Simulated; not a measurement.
# How long does RPA@PBE take for Be2S2?

Be2S2 has 4 atoms, and is taken here as neutral and with spin multiplicity 3, which need not be its ground state. A run at the RPA@PBE/def2-TZVP level (112 basis functions) needed 2.1 s, on 2 threads of an Arm Neoverse V2, building on an earlier run. Every run below took under ten seconds.

Neighbour distances: Be–S 1.96 Å, Be–Be 2.17 Å. Single points, run with an electronic-structure code. Settings: def2-TZVP (112 functions); unrestricted; started from an earlier run. Hardware for each run: 2 threads of an Arm Neoverse V2.

| Method | Energy (hartree) | Correlation energy (hartree) | Wall time | Notes |
| --- | --- | --- | --- | --- |
| PBE-D4 | −825.54732 | – | 1.6 s | no search from other starts |
| revPBE-D4 | −825.80642 | – | 1.8 s | no search from other starts |
| r²SCAN-D4 | −825.87414 | – | 3.9 s | no search from other starts |
| HF | −824.39515 | – | 2.3 s | no search from other starts |
| BHLYP-D4 | −825.92281 | – | 3.1 s | no search from other starts |
| LC-ωPBE | −825.64006 | – | 4.8 s | no search from other starts |
| PBE0-D4 | −825.61236 | – | 3.4 s |  |
| B2PLYP | −825.65554 | – | 3.3 s | 10 frozen orbitals; no search from other starts |
| MP2 | −824.83627 | −0.44111 | 1.6 s | 10 frozen orbitals; no search from other starts |
| RPA@PBE | −825.16557 | −0.81093 | 2.1 s | 10 frozen orbitals; no search from other starts |

No ratio to PBE-D4 is drawn for the higher levels, because of different settings or a start from an earlier run.

The RPA@PBE run was launched with `dft run in.yaml --threads 2 --pin off --events-out ev --progress --plain --max-ram 4352MiB`.

Times are wall-clock times, each measured once on a shared host, where other jobs can slow it. The times of the program are those of a development build of December 2026. Unless noted, its times include a search for a lower state from other starts. Results belong to these settings; their convergence is not shown here.
